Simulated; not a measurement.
# How long does CCSD(T) take for C2H6Cl2Si?

C2H6Cl2Si (SMILES C[SiH](Cl)CCl) has 11 atoms, and is taken here as neutral and with spin multiplicity 1. A run at the CCSD(T)/def2-TZVPP level (272 basis functions) needed 2.4 min, on 4 threads of an Arm Neoverse V2. Every run below took under five minutes.

Neighbour distances include: Si–Cl 2.07 Å, C–Cl 1.79 Å, Si–C 1.85 to 1.88 Å, Si–H 1.48 Å. Single points, run with an electronic-structure code. Hardware for each run: 4 threads of an Arm Neoverse V2.

| Method | Basis | Energy (hartree) | Correlation energy (hartree) | HOMO–LUMO gap (eV) | Dipole (D) | Wall time | Notes |
| --- | --- | --- | --- | --- | --- | --- | --- |
| PBE-D4 | def2-TZVPP (272 functions) | −1289.22555 | – | 5.94 | 0.77 | 2.4 s | also forces |
| r²SCAN-D4 | def2-TZVPP (272 functions) | −1289.72475 | – | 6.55 | 0.79 | 4.7 s | also forces |
| PBE0-D4 | def2-TZVPP (272 functions) | −1289.34436 | – | 8.33 | – | 3.2 s |  |
| ωB97M-V | def2-TZVPP (272 functions) | −1289.74559 | – | 12.56 | 0.75 | 12 s | also forces |
| ωB97X-V | def2-TZVPP (272 functions) | −1289.65652 | – | 12.95 | – | 7.5 s |  |
| B2PLYP | def2-TZVPP (272 functions) | −1289.39972 | – | – | – | 5.0 s | 17 frozen orbitals |
| MP2 | def2-QZVPP (504 functions) | −1288.26470 | −0.92291 | – | – | 19 s | 17 frozen orbitals |
| CCSD(T) | def2-TZVPP (272 functions) | −1288.25874 | −0.95522 | – | – | 2.4 min | 17 frozen orbitals |

On like hardware and at like settings, r²SCAN-D4/def2-TZVPP took about 1.9 times as long as PBE-D4/def2-TZVPP, and ωB97M-V/def2-TZVPP about 4.8 times. No ratio to PBE-D4/def2-TZVPP is drawn for the other higher levels, since the runs differ in settings.

The CCSD(T)/def2-TZVPP run was launched with `dft run in.yaml --threads 4 --pin off --events-out ev --progress --plain --max-ram 10444MiB`.

Each time is the wall time of a single run on a host shared with other jobs, which makes it rough. The program was a development build of December 2026, and later builds may differ in speed. Unless noted, its times include a search for a lower state from other starts. Results belong to these settings; their convergence is not shown here.
